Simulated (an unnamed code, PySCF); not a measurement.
Timings for C4H10: PBE, CCSD(T) and more

C4H10 has 14 atoms, and is taken here as neutral and with spin multiplicity 1. A run at the CCSD(T)/cc-pVQZ level (520 basis functions) needed 14 s in the unnamed code, on one NVIDIA H100 GPU and 5 threads of an AMD EPYC 7R13 (Zen 3).

Neighbour distances: C–C 1.52 to 1.53 Å, C–H 1.09 to 1.10 Å. Single points, computed with the unnamed code.

Method         Basis                    Energy (hartree)  Correlation energy (hartree)  HOMO–LUMO gap (eV)  Wall time  Hardware                                            Notes
LDA            cc-pVQZ (520 functions)  −156.98563        –                             –                   1.8 s      1 × NVIDIA H100 + 5 threads, AMD EPYC 7R13 (Zen 3)
PBE            cc-pVQZ (520 functions)  −158.28270        –                             7.80                1.9 s      1 × NVIDIA H100 + 5 threads, AMD EPYC 7R13 (Zen 3)
r²SCAN         cc-pVQZ (520 functions)  −158.41304        –                             –                   2.3 s      1 × NVIDIA H100 + 5 threads, AMD EPYC 7R13 (Zen 3)
HF             cc-pVTZ (260 functions)  −157.35528        –                             –                   8.0 s      1 thread, AMD EPYC 7R13 (Zen 3)                     unrestricted
B3LYP          cc-pVQZ (520 functions)  −158.53224        –                             –                   2.0 s      1 × NVIDIA H100 + 5 threads, AMD EPYC 7R13 (Zen 3)
PBE0           cc-pVQZ (520 functions)  −158.31719        –                             9.92                2.2 s      1 × NVIDIA H100 + 5 threads, AMD EPYC 7R13 (Zen 3)
ωB97M-V        cc-pVQZ (520 functions)  −158.41240        –                             13.44               2.5 s      1 × NVIDIA H100 + 5 threads, AMD EPYC 7R13 (Zen 3)
PBE-QIDH       cc-pVQZ (520 functions)  −158.31344        –                             –                   3.2 s      1 × NVIDIA H100 + 5 threads, AMD EPYC 7R13 (Zen 3)  4 frozen orbitals
RPA@PBE        cc-pVQZ (520 functions)  −158.64160        −1.31445                      –                   3.3 s      1 × NVIDIA H100 + 5 threads, AMD EPYC 7R13 (Zen 3)  4 frozen orbitals
MRCISD+Q(8,8)  cc-pVDZ (106 functions)  −157.96213        –                             –                   14 s       1 × NVIDIA H100 + 5 threads, AMD EPYC 7R13 (Zen 3)  frozen core
CCSD(T)        cc-pVQZ (520 functions)  −158.20125        −0.83591                      –                   14 s       1 × NVIDIA H100 + 5 threads, AMD EPYC 7R13 (Zen 3)  4 frozen orbitals
BCCD(T)        cc-pVQZ (520 functions)  −158.20142        −0.83608                      –                   16 s       1 × NVIDIA H100 + 5 threads, AMD EPYC 7R13 (Zen 3)  4 frozen orbitals
CCSDT(Q)       cc-pVDZ (106 functions)  −157.98100        −0.67102                      –                   45 s       1 × NVIDIA H100 + 5 threads, AMD EPYC 7R13 (Zen 3)  4 frozen orbitals
CCSDTQ         STO-3G (30 functions)    −155.74737        −0.28203                      –                   15 s       1 × NVIDIA H100 + 5 threads, AMD EPYC 7R13 (Zen 3)  4 frozen orbitals

No ratio to PBE/cc-pVQZ is drawn for the higher levels, because of different settings or a GPU on a shared host.

Another geometry was used too. Neighbour distances: C–C 1.53 Å, C–H 1.09 to 1.10 Å. Single points, run with PySCF 2.14.0. Settings: density fitting. Each run used 4 threads of an Intel Xeon Platinum 8259CL (Cascade Lake).

Method     Basis                       Energy (hartree)  Correlation energy (hartree)  HOMO–LUMO gap (eV)  Notes
PBE-D4     def2-TZVPP (264 functions)  −158.28216        –                             8.09
r²SCAN-D4  def2-TZVPP (264 functions)  −158.40735        –                             9.19
PBE0-D4    def2-TZVPP (264 functions)  −158.31644        –                             10.28
B2PLYP     def2-TZVPP (264 functions)  −158.35115        –                             –                   4 frozen orbitals
MP2        cc-pVTZ (260 functions)     −158.07353        −0.71809                      –                   4 frozen orbitals
CCSD(T)    cc-pVDZ (106 functions)     −157.97913        −0.66910                      –                   4 frozen orbitals

The CCSD(T)/cc-pVQZ run was launched with:
    dft run in.yaml --threads 5 --pin off --events-out ev --progress --plain --max-ram 130560MiB --backend cuda --devices 0, --max-vram 75GiB

Each time is the wall time of a single run on a host shared with other jobs, which makes it rough. The times of the unnamed code are those of a development build of December 2026. Unless noted, its times include a search for a lower state from other starts. The results hold for the settings shown, and need not be converged.
